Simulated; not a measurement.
# Timings for MgSi47O95: PBE, HSE06 and more

The system is a supercell of composition MgSi47O95. A run at the HSE06 level (143 atoms, 1×1×1 k mesh) finished in 2.9 min, on 8 threads of an Intel Xeon 6975P-C (Granite Rapids), building on an earlier run. Every run below took under five minutes.

Cell: 143 atoms, edges of 11.362, 14.372 and 14.189 Å, angles of 90°, 90° and 108.4°, 15.37 Å³ per atom. Single points with forces, computed with an electronic-structure code. Settings: a 1×1×1 k mesh; no spin polarisation. Each run used 8 threads of an Intel Xeon 6975P-C (Granite Rapids).

| Method | Basis | Gap (eV) | Largest force (eV/Å) | Wall time | Notes |
| --- | --- | --- | --- | --- | --- |
| PBE | PAW (an earlier set), 420 eV | 3.12 | 0.020 | 7.2 s | started from an earlier run |
| r²SCAN | PAW (an earlier set), 500 eV | 3.76 | 0.521 | 18 s |  |
| HSE06 | PAW (an earlier set), 420 eV | 4.88 | 0.630 | 2.9 min | started from an earlier run; also populations and analysis of states |

No ratio to PBE is drawn for r²SCAN or HSE06, since the runs differ in settings. The gap is 1.76 eV wider with HSE06 than with PBE.

The HSE06 run was launched with `dft run input.yaml --threads 8 --pin off --max-ram 19783MiB --backend cpu --events-out ev --progress --plain --runs-dir out`.

Each time is the wall time of a single run on a shared host, where other jobs can slow it. The program was a development build of December 2026, and later builds may differ in speed. Gaps lie between the cell's highest filled and lowest empty level on the k mesh. The results hold for the settings shown, and need not be converged.
